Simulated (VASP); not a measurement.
# The cost of calculations on RbEuSe2

The system is a periodic cell of composition RbEuSe2. A run at the r²SCAN+U level (4 atoms, 5×5×3 shifted k mesh) finished in 22 min in VASP, with 4 MPI ranks on an Intel Xeon 6975P-C (Granite Rapids).

Cell: 4 atoms, space group P1, edges of 4.359, 4.410 and 8.414 Å, angles of 73.6°, 103° and 119.7°, 33.52 Å³ per atom. Single points with forces, stress and populations, computed with VASP 6.6.1. Settings: a 5×5×3 shifted k mesh; spin-polarised.
- RPBE+U (plane waves to 600 eV with PAW (Eu, Rb_sv, Se); U = 4.47 eV on Eu): 15 min with 1 MPI rank on an AMD EPYC 7R13 (Zen 3); no gap, pressure 4.0 GPa, largest force 1.913 eV/Å, net moment 6.06 μB
- r²SCAN+U (plane waves to 800 eV with PAW (Eu, Rb_sv, Se); U = 4.47 eV on Eu): 22 min with 4 MPI ranks on an Intel Xeon 6975P-C (Granite Rapids); gap 0.14 eV, pressure 1.6 GPa, largest force 1.855 eV/Å, net moment 6.02 μB

No ratio is drawn from the two times, since the runs differ in hardware and settings. The forces show that the atoms are well away from equilibrium. The time of r²SCAN+U includes a first step with PBE, which took 9.7 min.

Each step of the r²SCAN+U run was launched with `mpirun -np 4 vasp_std > vasp.out`.

Times are wall-clock times, each measured once on a host shared with other jobs, which makes it rough. Gaps are read on the k mesh, which can miss the band edges. Results belong to these settings; their convergence is not shown here.
